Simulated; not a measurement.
# The cost of calculations on Si2H3O2Cl

Si2H3O2Cl has 8 atoms, and is taken here with a charge of +1 and with spin multiplicity 2. A run at the r²SCAN-D4/def2-SVP level (97 basis functions) finished in 2.8 s, on 2 threads of an Intel Xeon Platinum 8375C (Ice Lake). Every run below took under ten seconds.

Neighbour distances: Si–Cl 2.00 Å, Si–Si 2.32 Å, Si–O 1.60 Å, O–H 0.95 to 0.96 Å. No bond of normal length joins Si2HOCl and H2O, which come within 2.40 Å. Single points, computed with an electronic-structure code. Settings: unrestricted. Each one ran with 2 threads of an Intel Xeon Platinum 8375C (Ice Lake).
- r²SCAN-D4 (def2-SVP, 97 functions; no search from other starts): 2.8 s; energy −1190.58876 hartree
- HF (STO-3G, 40 functions): 0.77 s; energy −1175.05007 hartree

No ratio is drawn from the two times, since the runs differ in settings.

The r²SCAN-D4/def2-SVP run was launched with `dft run input.yaml --threads 2 --pin off --max-ram 4350MiB --events-out events.jsonl --progress --plain --runs-dir runs`.

Times are wall-clock times, each measured once on a shared host, where other jobs can slow it. The program was a development build of December 2026, and later builds may differ in speed. Unless noted, its times include a search for a lower state from other starts. Results belong to these settings; their convergence is not shown here.
